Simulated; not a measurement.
# CH8B2SSi at 8 levels of theory: results, times and hardware

CH8B2SSi (SMILES BSCB[SiH3]) has 13 atoms, and is taken here as neutral and with spin multiplicity 1. A run at the CCSD(T)/def2-TZVPP level (289 basis functions) needed 2.6 min, on 4 threads of an Arm Neoverse V2. Every run below took under five minutes.

Neighbour distances include: C–S 1.82 Å, B–S 1.75 Å, B–Si 2.02 Å, B–C 1.56 Å. Single points, computed with an electronic-structure code. Hardware for each run: 4 threads of an Arm Neoverse V2.

| Method | Basis | Energy (hartree) | Correlation energy (hartree) | HOMO–LUMO gap (eV) | Dipole (D) | Wall time | Notes |
| --- | --- | --- | --- | --- | --- | --- | --- |
| PBE-D4 | def2-TZVPP (289 functions) | −779.86189 | – | 3.45 | 1.77 | 2.6 s | also forces |
| r²SCAN-D4 | def2-TZVPP (289 functions) | −780.21294 | – | 3.97 | 1.81 | 4.7 s | also forces |
| B3LYP-D4 | def2-TZVPP (289 functions) | −780.40394 | – | 5.13 | 1.79 | 4.8 s | also forces |
| PBE0-D4 | def2-TZVPP (289 functions) | −779.94879 | – | 5.55 | – | 3.1 s |  |
| ωB97X-V | def2-TZVPP (289 functions) | −780.20335 | – | 10.06 | – | 8.0 s |  |
| B2PLYP | def2-TZVPP (289 functions) | −779.98187 | – | – | – | 6.0 s | 13 frozen orbitals |
| MP2 | def2-QZVPP (551 functions) | −779.14242 | −0.72612 | – | – | 23 s | 13 frozen orbitals |
| CCSD(T) | def2-TZVPP (289 functions) | −779.17482 | −0.78277 | – | – | 2.6 min | 13 frozen orbitals |

At the same numerical settings on the same kind of machine, r²SCAN-D4/def2-TZVPP took about 1.8 times as long as PBE-D4/def2-TZVPP, and B3LYP-D4/def2-TZVPP about 1.9 times. No ratio to PBE-D4/def2-TZVPP is drawn for the other higher levels, since the runs differ in settings.

The CCSD(T)/def2-TZVPP run was launched with `dft run in.yaml --threads 4 --pin off --events-out ev --progress --plain --max-ram 10444MiB`.

Each time is the wall time of a single run on a shared host, where other jobs can slow it. The program was a development build of December 2026, and later builds may differ in speed. Unless noted, its times include a search for a lower state from other starts. The results hold for the settings shown, and need not be converged.
